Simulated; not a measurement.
# PNH2O at 3 levels of theory: results, times and hardware

PNH2O (SMILES N=PO) has 5 atoms, and is taken here as neutral and with spin multiplicity 1. A run at the CCSD(T)/def2-TZVPP level (132 basis functions) took 16 s, on 1 thread of an Arm Neoverse V1. Every run below took under a minute.

Neighbour distances: P–O 1.63 Å, P–N 1.56 Å, O–H 0.97 Å, N–H 1.02 Å. Single points, run with an electronic-structure code. Each run used 1 thread of an Arm Neoverse V1.
- PBE0 (def2-TZVPD, 138 functions; also forces): 3.6 s; energy −472.34386 hartree, HOMO–LUMO gap 5.96 eV, dipole 0.61 D
- CCSD(T) (def2-TZVPP, 132 functions; 7 frozen orbitals): 16 s; energy −471.92878 hartree, correlation energy −0.63293 hartree

No cost ratio is given, since the runs differ in settings.

Another geometry was used too. Neighbour distances: P–O 1.61 Å, P–N 1.55 Å, O–H 0.97 Å, N–H 1.01 Å. Single point, run with an electronic-structure code. Settings: def2-SVP (56 functions); no search from other starts. r²SCAN-D4 took 1.3 s on 1 thread of an Arm Neoverse V1. Result: energy −472.22763 hartree.

The CCSD(T)/def2-TZVPP run was launched with `dft run input.yaml --threads 1 --pin off --max-ram 2610MiB --events-out events.jsonl --progress --plain --runs-dir runs`.

Each time is the wall time of a single run on a shared host, where other jobs can slow it. The times of the program are those of a development build of December 2026. Unless noted, its times include a search for a lower state from other starts. The results hold for the settings shown, and need not be converged.
